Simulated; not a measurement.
# What r²SCAN and CCSD(T) cost for Si2NH6Br

Si2NH6Br (SMILES N[SiH2][SiH2]Br) has 10 atoms, and is taken here as neutral and with spin multiplicity 1. A run at the CCSD(T)/def2-SVP level (112 basis functions) needed 12 s, on 2 threads of an Arm Neoverse V1. Every run below took under a minute.

Neighbour distances include: Si–Br 2.25 Å, Si–Si 2.34 Å, Si–N 1.73 Å, Si–H 1.49 to 1.50 Å. Single points, run with an electronic-structure code. Hardware for each run: 2 threads of an Arm Neoverse V1.

| Method | Basis | Energy (hartree) | Correlation energy (hartree) | Wall time | Notes |
| --- | --- | --- | --- | --- | --- |
| MP2 | def2-TZVPP (247 functions) | −3209.08484 | −0.73913 | 8.4 s | 20 frozen orbitals |
| CCSD(T) | def2-SVP (112 functions) | −3208.41429 | −0.66359 | 12 s | 20 frozen orbitals |

No cost ratio is given, since the runs differ in settings.

Another geometry was used too. Neighbour distances include: Si–Br 2.24 Å, Si–Si 2.30 Å, Si–N 1.72 Å, Si–H 1.46 to 1.47 Å. Single point, computed with an electronic-structure code. Settings: def2-SVP (112 functions); no search from other starts. r²SCAN-D4 took 2.0 s on 2 threads of an Arm Neoverse V1. Result: energy −3210.92912 hartree.

The CCSD(T)/def2-SVP run was launched with `dft run input.yaml --threads 2 --pin off --max-ram 4350MiB --events-out events.jsonl --progress --plain --runs-dir runs`.

Times are wall-clock times, each measured once on a host shared with other jobs, which makes it rough. The program was a development build of December 2026, and later builds may differ in speed. Unless noted, its times include a search for a lower state from other starts. The results hold for the settings shown, and need not be converged.
